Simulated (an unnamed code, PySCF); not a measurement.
# The cost of calculations on C6H5FS2

C6H5FS2 (SMILES CC(=S)c1ccc(F)s1) has 14 atoms, and is taken here as neutral and with spin multiplicity 1. A run at the CCSD(T)/def2-SVP level (159 basis functions) finished in 61 s in the unnamed code, on 4 threads of an Arm Neoverse V1.

Neighbour distances: C–S 1.64 to 1.75 Å, C–F 1.33 Å, C–C 1.36 to 1.49 Å, C–H 1.07 to 1.09 Å. TDDFT calculations with polarisability, run with PySCF 2.14.0 (with in-house routines). Settings: density fitting. Each one ran with 1 thread of an Intel Xeon Platinum 8488C (Sapphire Rapids).
- OLYP (aug-cc-pVDZ, 260 functions; 3 singlets; Tamm–Dancoff): lowest singlet excitation 1.93 eV, HOMO–LUMO gap 1.76 eV
- OPBE (IGLO-II, 254 functions; 3 singlets and 5 triplets; continuum solvent, water): lowest singlet excitation 2.11 eV, HOMO–LUMO gap 1.96 eV
- PBE0 (def2-SVPD, 237 functions; 6 singlets and 2 triplets): lowest singlet excitation 2.15 eV, HOMO–LUMO gap 3.65 eV

No ratio to OLYP/aug-cc-pVDZ is drawn for PBE0/def2-SVPD, since the runs differ in settings.

Another geometry was used too. Neighbour distances: C–S 1.64 to 1.74 Å, C–F 1.31 Å, C–C 1.37 to 1.50 Å, C–H 1.09 to 1.10 Å. Single points, computed with the unnamed code. Each one ran with 4 threads of an Arm Neoverse V1.
- MP2 (def2-TZVPP, 371 functions; 17 frozen orbitals): 22 s; energy −1126.27238 hartree, correlation energy −1.54889 hartree
- CCSD(T) (def2-SVP, 159 functions; 17 frozen orbitals): 61 s; energy −1125.40405 hartree, correlation energy −1.33925 hartree

No cost ratio is given, since the runs differ in settings.

Neighbour distances: C–S 1.64 to 1.75 Å, C–F 1.33 Å, C–C 1.36 to 1.49 Å, C–H 1.07 to 1.09 Å. Single point, run with the unnamed code. Settings: def2-SVP (159 functions); no search from other starts. r²SCAN-D4 took 2.5 s on 4 threads of an Arm Neoverse V1. Result: energy −1127.12509 hartree.

The CCSD(T)/def2-SVP run was launched with `dft run input.yaml --threads 4 --pin off --max-ram 7830MiB --events-out events.jsonl --progress --plain --runs-dir runs`.

Times are wall-clock times, each measured once on a shared host, where other jobs can slow it. The times of the unnamed code are those of a development build of December 2026. Unless noted, its times include a search for a lower state from other starts. The results hold for the settings shown, and need not be converged.
